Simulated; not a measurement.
# How long does HSE06 take for Si48C48O?

The system is a supercell of composition Si48C48O with a charge of −1 per cell. A run at the HSE06 level (97 atoms, 1×1×1 shifted k mesh) finished in 30 s, on one NVIDIA GB200 GPU and 8 threads of an Arm Neoverse V2. Every run below took under a minute.

Cell: 97 atoms, edges of 9.234, 10.663 and 10.076 Å, angles of 90°, 10.23 Å³ per atom. Single points with forces, populations and analysis of states, run with an electronic-structure code. Settings: a 1×1×1 shifted k mesh; spin-polarised; symmetry off. Each run used one NVIDIA GB200 GPU and 8 threads of an Arm Neoverse V2.

| Method | Basis | Gap (eV) | Largest force (eV/Å) | Net moment (μB) | Wall time |
| --- | --- | --- | --- | --- | --- |
| r²SCAN | PAW, 500 eV | 0.44 | 0.428 | 1.00 | 6.1 s |
| HSE06 | PAW, 420 eV | 0.62 | 0.304 | 1.00 | 30 s |

No cost ratio is given, since the runs differ in settings. At one k point in this cell, the results of HSE06 may be off.

The HSE06 run was launched with `dft run in.yaml --threads 8 --pin off --max-ram 118750MiB --runs-dir r --events-out ev --progress --plain --backend cuda --devices 0, --max-vram 170GiB`.

Times are wall-clock times, each measured once on a host shared with other jobs, which makes it rough. Other jobs may have used the GPU too. The times of the program are those of a development build of December 2026. With spin, its times can include a search for a lower state. Gaps lie between the cell's highest filled and lowest empty level on the k mesh. Results belong to these settings; their convergence is not shown here.
